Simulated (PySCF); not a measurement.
# C6H4FN2 at 2 levels of theory: results, times and hardware

C6H4FN2 (SMILES N#Cc1cccc(F)[nH+]1) has 13 atoms, and is taken here with a charge of +1 and with spin multiplicity 1. An NMR calculation at the PBE0/pcSseg-1 level (173 basis functions) needed 25 s in PySCF, on 1 thread of an Arm Neoverse V2. Every run below took under a minute.

Neighbour distances include: C–F 1.31 Å, C–N 1.14 to 1.35 Å, C–C 1.38 to 1.42 Å, N–H 1.02 Å. NMR calculations, run with PySCF 2.14.0 (with in-house routines). Settings: pcSseg-1 (173 functions); density fitting. Each one ran with 1 thread of an Arm Neoverse V2.

| Method | Mean C shielding (ppm) | Mean H shielding (ppm) | HOMO–LUMO gap (eV) | Wall time | Notes |
| --- | --- | --- | --- | --- | --- |
| B97-2 | 48.7 | 22.60 | 5.22 | 35 s |  |
| PBE0 | 46.4 | 22.43 | 5.50 | 25 s | also field gradients and fields on a grid |

No ratio is drawn from the two times, since the runs differ in settings.

Each time is the wall time of a single run on a host shared with other jobs, which makes it rough. The results hold for the settings shown, and need not be converged.
